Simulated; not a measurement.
Timings for S2F: PBE, CCSD(T) and more

S2F has 3 atoms, and is taken here with a charge of +1 and with spin multiplicity 5, which need not be its ground state. A run at the CCSD(T)/def2-QZVPP level (197 basis functions) took 69 s, on 4 threads of an Arm Neoverse V1. Every run below took under five minutes.

Neighbour distances: S–S 1.95 Å, S–F 1.74 Å. Single points, computed with an electronic-structure code.

Method          Basis                       Energy (hartree)  Correlation energy (hartree)  Wall time  Hardware                                            Notes
BLYP            cc-pVDZ (50 functions)      −895.69660        –                             5.5 s      1 thread, Arm Neoverse V1                           unrestricted
PBE             cc-pVDZ (50 functions)      −895.26652        –                             4.3 s      1 thread, Arm Neoverse V1                           unrestricted
B97M-V          cc-pVDZ (50 functions)      −895.44208        –                             9.0 s      1 thread, Arm Neoverse V1                           unrestricted
r²SCAN          cc-pVDZ (50 functions)      −895.59837        –                             4.5 s      1 thread, Arm Neoverse V1                           unrestricted
HF              cc-pVDZ (50 functions)      −894.00816        –                             1.3 s      1 thread, Arm Neoverse V1                           unrestricted
B3LYP           cc-pVDZ (50 functions)      −895.71426        –                             2.8 s      1 thread, Arm Neoverse V1                           unrestricted
PBE0            cc-pVDZ (50 functions)      −895.31284        –                             2.3 s      1 thread, Arm Neoverse V1                           unrestricted
ωB97M-V         cc-pVDZ (50 functions)      −895.60492        –                             11 s       1 thread, Arm Neoverse V1                           unrestricted
B2PLYP          cc-pVDZ (50 functions)      −895.33502        –                             4.3 s      1 thread, Arm Neoverse V1                           11 frozen orbitals; unrestricted
MP2             cc-pVDZ (50 functions)      −894.38155        −0.37339                      4.5 s      1 thread, Arm Neoverse V1                           11 frozen orbitals; unrestricted
RPA@PBE         cc-pVDZ (50 functions)      −894.61778        −0.67520                      6.0 s      1 thread, Arm Neoverse V1                           11 frozen orbitals; unrestricted
SC-NEVPT2(4,8)  cc-pVDZ (50 functions)      −894.39190        –                             11 s       1 thread, Arm Neoverse V1                           frozen core; restricted open-shell
CCSD(T)         cc-pVDZ (50 functions)      −894.43700        −0.42884                      13 s       1 thread, Arm Neoverse V1                           11 frozen orbitals; unrestricted
CCSD(T)         def2-TZVPP (115 functions)  −894.65387        −0.57081                      7.5 s      1 × NVIDIA H100 + 2 threads, AMD EPYC 7R13 (Zen 3)  11 frozen orbitals; unrestricted
CCSD(T)         def2-QZVPP (197 functions)  −894.72941        −0.61810                      69 s       4 threads, Arm Neoverse V1                          11 frozen orbitals; unrestricted
BCCD(T)         cc-pVDZ (50 functions)      −894.43754        −0.42938                      14 s       1 thread, Arm Neoverse V1                           11 frozen orbitals; unrestricted
CCSDT(Q)        cc-pVDZ (50 functions)      −894.44132        −0.43315                      82 s       1 thread, Arm Neoverse V1                           11 frozen orbitals; unrestricted

No ratio to PBE/cc-pVDZ is drawn for the higher levels, because of different hardware or settings or searches for a lower state. CCSDT(Q)/cc-pVDZ lies 4.32 millihartree below CCSD(T)/cc-pVDZ.

The CCSD(T)/def2-QZVPP run was launched with:
    dft run in.yaml --threads 4 --pin off --events-out ev --progress --plain --max-ram 9574MiB

Each time is the wall time of a single run on a host shared with other jobs, which makes it rough. Other jobs may have used the GPU too. The times of the program are those of a development build of December 2026. Unless noted, its times include a search for a lower state from other starts. Results belong to these settings; their convergence is not shown here.
